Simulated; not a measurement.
# What PBE and r²SCAN cost for LiSi47C48H

The system is a supercell of composition LiSi47C48H with a charge of −1 per cell. A run at the r²SCAN level (97 atoms, 1×1×1 shifted k mesh) finished in 2.1 min, on 8 threads of an AMD EPYC (Zen 3).

Cell: 97 atoms, edges of 10.718, 10.718 and 10.129 Å, angles of 90°, 90° and 120°, 10.39 Å³ per atom. Single points with forces, computed with an electronic-structure code. Settings: spin-polarised; total moment held. Each one ran with 8 threads of an AMD EPYC (Zen 3).

| Method | Basis | k mesh | Gap (eV) | Largest force (eV/Å) | Net moment (μB) | Wall time | Notes |
| --- | --- | --- | --- | --- | --- | --- | --- |
| PBE | PAW (an earlier set), 420 eV | 2×2×2 shifted | 0.10 | 0.054 | 1.00 | 4.6 min | started from an earlier run; also populations, field gradients and analysis of states |
| r²SCAN | PAW (an earlier set), 500 eV | 1×1×1 shifted | 0.34 | 0.433 | 1.00 | 2.1 min |  |

No cost ratio is given, since the runs differ in settings.

The r²SCAN run was launched with `dft run input.yaml --threads 8 --pin off --max-ram 19783MiB --backend cpu --events-out ev --progress --plain --runs-dir out`.

Each time is the wall time of a single run on a host shared with other jobs, which makes it rough. The program was a development build of December 2026, and later builds may differ in speed. With spin, its times can include a search for a lower state. Gaps lie between the cell's highest filled and lowest empty level on the k mesh. The results hold for the settings shown, and need not be converged.
